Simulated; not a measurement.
# CH8SiSn: results and run times by method

CH8SiSn has 11 atoms, and is taken here as neutral and with spin multiplicity 3, which need not be its ground state. A run at the PBE0-D4/def2-TZVP level (166 basis functions) needed 35 s, on 4 threads of an Intel Xeon at 2.5 GHz. Every run below took under a minute.

Neighbour distances include: Sn–Si 2.57 Å, Sn–C 2.16 Å, Sn–H 1.72 Å, Si–H 1.49 to 1.50 Å. Single points, computed with an electronic-structure code. Settings: def2-TZVP (166 functions); unrestricted; no search from other starts; core potential. Each run used 4 threads of an Intel Xeon at 2.5 GHz.

| Method | Energy (hartree) | Wall time | Notes |
| --- | --- | --- | --- |
| PBE-D4 | −546.29161 | 18 s | started from an earlier run |
| r²SCAN-D4 | −546.53249 | 14 s | started from an earlier run |
| PBE0-D4 | −546.33685 | 35 s |  |

No ratio to PBE-D4 is drawn for r²SCAN-D4 or PBE0-D4, because of different settings or a start from an earlier run.

The PBE0-D4 run was launched with `dft run in.yaml --threads 4 --pin off --events-out ev --progress --plain --max-ram 3916MiB`.

Each time is the wall time of a single run on a host shared with other jobs, which makes it rough. The program was a development build of December 2026, and later builds may differ in speed. Results belong to these settings; their convergence is not shown here.
